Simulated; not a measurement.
C4H at 11 levels of theory: results, times and hardware

C4H has 5 atoms, and is taken here with a charge of +1 and with spin multiplicity 5, which need not be its ground state. A run at the CCSD(T)/def2-TZVPP level (138 basis functions) finished in 11 s, on 4 threads of an Arm Neoverse V1, building on an earlier run. Every run below took under a minute.

Neighbour distances: C–C 1.41 to 1.74 Å, C–H 1.08 Å. Single points, run with an electronic-structure code. Settings: unrestricted; no search from other starts. Hardware for each run: 4 threads of an Arm Neoverse V1.

Method     Basis                       Energy (hartree)  Correlation energy (hartree)  Wall time  Notes
BLYP-D4    def2-TZVP (130 functions)   −152.28641        –                             1.3 s      started from an earlier run
PBE-D4     def2-TZVP (130 functions)   −152.13924        –                             1.3 s      started from an earlier run
B97M-V     def2-TZVP (130 functions)   −152.34330        –                             4.1 s      started from an earlier run
r²SCAN-D4  def2-TZVP (130 functions)   −152.25582        –                             2.3 s      started from an earlier run
HF         STO-3G (21 functions)       −149.57436        –                             0.10 s
PBE0-D4    def2-TZVP (130 functions)   −152.14844        –                             1.3 s      started from an earlier run
ωB97X-V    def2-TZVP (130 functions)   −152.27188        –                             3.7 s      started from an earlier run
PBE-QIDH   def2-TZVP (130 functions)   −152.10506        –                             1.9 s      4 frozen orbitals; started from an earlier run
MP2        def2-TZVP (130 functions)   −151.91691        −0.45196                      0.80 s     4 frozen orbitals; started from an earlier run
RPA@PBE    def2-TZVP (130 functions)   −152.21918        −0.80329                      1.6 s      4 frozen orbitals; started from an earlier run
CCSD(T)    def2-TZVPP (138 functions)  −151.98303        −0.51772                      11 s       4 frozen orbitals; started from an earlier run

No ratio to PBE-D4/def2-TZVP is drawn for the higher levels, because of different settings or a start from an earlier run.

The CCSD(T)/def2-TZVPP run was launched with:
    dft run in.yaml --threads 4 --pin off --events-out ev --progress --plain --max-ram 3916MiB

Each time is the wall time of a single run on a host shared with other jobs, which makes it rough. The times of the program are those of a development build of December 2026. Results belong to these settings; their convergence is not shown here.
